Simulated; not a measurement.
# PdAgO2: results and run times by method

The system is a crystal of composition PdAgO2. A run at the r²SCAN level (4 atoms, 10×8×6 k mesh) needed 50 s, on 1 thread of an Arm Neoverse V1.

Cell: 4 atoms, space group Pmmm, edges of 3.005, 3.347 and 5.423 Å, angles of 90°, 13.63 Å³ per atom. Single points with forces and stress, computed with an electronic-structure code. Settings: no spin polarisation.
- LDA (plane waves to 420 eV with PAW; 8×7×5 mesh; also populations and fields on a grid): 1.9 s on 1 thread of an AMD EPYC 9R45 (Zen 5); no gap, pressure −8.1 GPa, largest force 0.232 eV/Å
- PBE (plane waves to 420 eV with PAW; 14×12×8 mesh; also analysis of states): 78 s on 1 thread of an Arm Neoverse V2; no gap, pressure 4.4 GPa, largest force 0.005 eV/Å
- r²SCAN (plane waves to 500 eV with PAW; 10×8×6 mesh; also Bader charges and fields on a grid): 50 s on 1 thread of an Arm Neoverse V1; no gap, pressure −0.2 GPa, largest force 0.004 eV/Å

No ratio to PBE is drawn for r²SCAN, since the runs differ in hardware and settings.

The r²SCAN run was launched with `dft run input.yaml --threads 1 --pin off --max-ram 2560MiB --backend cpu --events-out ev --progress --plain --runs-dir out`.

Each time is the wall time of a single run on a shared host, where other jobs can slow it. The times of the program are those of a development build of December 2026. Results belong to these settings; their convergence is not shown here.
